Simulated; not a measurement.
# The cost of calculations on CH4F2Ge

CH4F2Ge (SMILES [CH3][GeH]([F])[F]) has 8 atoms, and is taken here as neutral and with spin multiplicity 1. A run at the CCSD(T)/def2-SVP level (94 basis functions) finished in 40 s, on 1 thread of an Arm Neoverse V2. Every run below took under a minute.

Neighbour distances: Ge–F 1.73 Å, Ge–C 1.92 Å, Ge–H 1.53 Å, C–H 1.09 Å. Single points, computed with an electronic-structure code. Settings: def2-SVP (94 functions). Each one ran with 1 thread of an Arm Neoverse V2.

| Method | Energy (hartree) | Correlation energy (hartree) | HOMO–LUMO gap (eV) | Wall time | Notes |
| --- | --- | --- | --- | --- | --- |
| PBE | −2316.26652 | – | 7.82 | 6.3 s |  |
| SVWN5 | −2312.02882 | – | 7.72 | 4.2 s |  |
| r²SCAN | −2316.71876 | – | 8.68 | 13 s |  |
| HF | −2314.07180 | – | 17.05 | 3.6 s |  |
| B3LYP | −2316.87855 | – | 9.80 | 6.9 s |  |
| BHLYP | −2316.71257 | – | 12.67 | 7.8 s |  |
| PBE0 | −2316.33204 | – | 10.36 | 7.2 s |  |
| MP2 | −2314.81774 | −0.74594 | – | 4.5 s | 12 frozen orbitals |
| CCSD(T) | −2314.85162 | −0.77982 | – | 40 s | 12 frozen orbitals |

With matching settings and hardware, r²SCAN took about 2.0 times as long as PBE, and PBE0 about 1.1 times. No ratio to PBE is drawn for B3LYP, MP2 or CCSD(T), because of different settings or possibly different loads on the hosts. MP2 gives 96 % of the correlation energy of CCSD(T).

The CCSD(T) run was launched with `dft run input.yaml --threads 1 --pin off --max-ram 2610MiB --events-out events.jsonl --progress --plain --runs-dir runs`.

Times are wall-clock times, each measured once on a shared host, where other jobs can slow it. The times of the program are those of a development build of December 2026. Unless noted, its times include a search for a lower state from other starts. The results hold for the settings shown, and need not be converged.
